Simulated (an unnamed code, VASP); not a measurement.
# Cu3SbF12 at 2 levels of theory: results, times and hardware

The system is a crystal of composition Cu3SbF12. A run at the r²SCAN level (16 atoms, 4×4×4 k mesh) took 10 min in VASP, with 1 MPI rank on an Intel Xeon Platinum 8488C (Sapphire Rapids).

Starting cell: 16 atoms, space group Im-3m, edges of 6.707 Å, angles of 109.5°, 14.51 Å³ per atom. Relaxation of cell and atoms, run with the unnamed code. Further output: populations. Settings: plane waves to 420 eV with PAW; a 4×4×4 k mesh; spin-polarised; PBE on 1 thread of an Arm Neoverse V1. Result: relaxed volume 15.21 Å³/atom, no gap, net moment 1.63 μB.

The cell is the same as at the start above. Single point with forces and stress, run with VASP 6.6.1. Settings: plane waves to 520 eV with PAW (Cu, F, Sb); a 4×4×4 k mesh; no spin polarisation. r²SCAN took 10 min with 1 MPI rank on an Intel Xeon Platinum 8488C (Sapphire Rapids). Result: no gap, pressure −0.3 GPa, largest force 0.100 eV/Å.

The time of r²SCAN includes a first step with PBE, which took 4.0 min.

Each step of the r²SCAN run was launched with `mpirun -np 1 vasp_std > vasp.out`.

Each time is the wall time of a single run on a host shared with other jobs, which makes it rough. Results belong to these settings; their convergence is not shown here.
